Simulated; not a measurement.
C3H11AlN at 3 levels of theory: results, times and hardware

C3H11AlN (SMILES CC[CH2][AlH][NH3+]) has 16 atoms, and is taken here with a charge of +1 and with spin multiplicity 1. A run at the CCSD(T)/def2-SVP level (129 basis functions) needed 19 s, on 2 threads of an Arm Neoverse V1.

Neighbour distances include: Al–N 2.04 Å, Al–C 1.94 Å, C–C 1.53 to 1.55 Å, Al–H 1.57 Å. Single points, run with an electronic-structure code. Each one ran with 2 threads of an Arm Neoverse V1.

Method   Basis                       Energy (hartree)  Correlation energy (hartree)  Wall time  Notes
MP2      def2-TZVPP (320 functions)  −417.09161        −0.82382                      10 s       9 frozen orbitals
CCSD(T)  def2-SVP (129 functions)    −416.75086        −0.76089                      19 s       9 frozen orbitals

No ratio is drawn from the two times, since the runs differ in settings.

Another geometry was used too. Neighbour distances include: Al–N 2.04 Å, Al–C 1.97 Å, C–C 1.52 to 1.55 Å, Al–H 1.53 Å. Single point, run with an electronic-structure code. Settings: def2-SVP (129 functions); no search from other starts. r²SCAN-D4 took 3.0 s on 2 threads of an Arm Neoverse V1. Result: energy −417.56382 hartree.

The CCSD(T)/def2-SVP run was launched with:
    dft run input.yaml --threads 2 --pin off --max-ram 4350MiB --events-out events.jsonl --progress --plain --runs-dir runs

Times are wall-clock times, each measured once on a shared host, where other jobs can slow it. The times of the program are those of a development build of December 2026. Unless noted, its times include a search for a lower state from other starts. Results belong to these settings; their convergence is not shown here.
